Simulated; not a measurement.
What HF and r²SCAN cost for C2H8O2Sn

C2H8O2Sn has 13 atoms, and is taken here as neutral and with spin multiplicity 1. A run at the r²SCAN-D4/def2-SVP level (122 basis functions) took 1.9 s, on 2 threads of an Arm Neoverse V2. Every run below took under ten seconds.

Neighbour distances include: Sn–O 2.07 to 2.56 Å, C–O 1.42 Å, C–C 1.52 Å, Sn–H 1.94 Å. Single points, run with an electronic-structure code. Each run used 2 threads of an Arm Neoverse V2.

Method     Basis                     Energy (hartree)  Wall time  Notes
r²SCAN-D4  def2-SVP (122 functions)  −445.54564        1.9 s      no search from other starts; core potential
HF         STO-3G (55 functions)     −6190.37479       0.42 s

No ratio is drawn from the two times, since the runs differ in settings.

The r²SCAN-D4/def2-SVP run was launched with:
    dft run input.yaml --threads 2 --pin off --max-ram 4350MiB --events-out events.jsonl --progress --plain --runs-dir runs

Each time is the wall time of a single run on a host shared with other jobs, which makes it rough. The program was a development build of December 2026, and later builds may differ in speed. Unless noted, its times include a search for a lower state from other starts. Results belong to these settings; their convergence is not shown here.
